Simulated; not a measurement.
# MoN4H6 at 3 levels of theory: results, times and hardware

MoN4H6 has 11 atoms, and is taken here with a charge of −1 and with spin multiplicity 2. A run at the PBE0-D4/def2-TZVPD level (242 basis functions) needed 53 s, on 4 threads of an Arm Neoverse V2, building on an earlier run. Every run below took under a minute.

Neighbour distances: Mo–N 1.74 to 1.95 Å, N–H 1.02 Å. Single points, computed with an electronic-structure code. Settings: def2-TZVPD (242 functions); unrestricted; no search from other starts; core potential; started from an earlier run. Hardware for each run: 4 threads of an Arm Neoverse V2.
- PBE-D4: 14 s; energy −290.78486 hartree
- r²SCAN-D4: 36 s; energy −290.90826 hartree
- PBE0-D4: 53 s; energy −290.71482 hartree

No ratio to PBE-D4 is drawn for r²SCAN-D4 or PBE0-D4, because of a start from an earlier run. The highest filled level lies above zero in at least one run, where the extra charge is then held only by the finite basis.

The PBE0-D4 run was launched with `dft run in.yaml --threads 4 --pin off --events-out ev --progress --plain --max-ram 3916MiB`.

Times are wall-clock times, each measured once on a shared host, where other jobs can slow it. The times of the program are those of a development build of December 2026. Results belong to these settings; their convergence is not shown here.
